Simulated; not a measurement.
# How long does r²SCAN take for Ti3Cu2Al3?

The system is a crystal of composition Ti3Cu2Al3. A run at the r²SCAN level (8 atoms, 8×8×4 k mesh) needed 3.6 min, on 1 thread of an Intel Xeon Platinum 8375C (Ice Lake). Every run below took under ten minutes.

Starting cell: 8 atoms, space group Pmmm, edges of 3.980, 3.983 and 7.593 Å, angles of 90°, 15.04 Å³ per atom. Relaxation of cell and atoms, computed with an electronic-structure code. Further output: populations. Settings: plane waves to 420 eV with PAW; an 8×8×4 k mesh; spin-polarised. PBE took 4.9 min on 1 thread of an Intel Xeon Platinum 8375C (Ice Lake). Result: relaxed volume 15.05 Å³/atom, no gap, net moment 1.02 μB.

Another cell: 8 atoms, space group Pmmm, edges of 3.979, 3.974 and 7.614 Å, angles of 90°, 15.05 Å³ per atom. Single point with forces, stress and populations, computed with an electronic-structure code. Settings: plane waves to 500 eV with PAW; an 8×8×4 k mesh; spin-polarised. r²SCAN took 3.6 min on 1 thread of an Intel Xeon Platinum 8375C (Ice Lake). Result: no gap, pressure −1.9 GPa, largest force 0.072 eV/Å, net moment 2.17 μB.

The r²SCAN run was launched with `dft run input.yaml --threads 1 --pin off --max-ram 2560MiB --backend cpu --events-out ev --progress --plain --runs-dir out`.

Each time is the wall time of a single run on a host shared with other jobs, which makes it rough. The program was a development build of December 2026, and later builds may differ in speed. With spin, its times can include a search for a lower state. Some runs may not have reached the lowest state. Results belong to these settings; their convergence is not shown here.
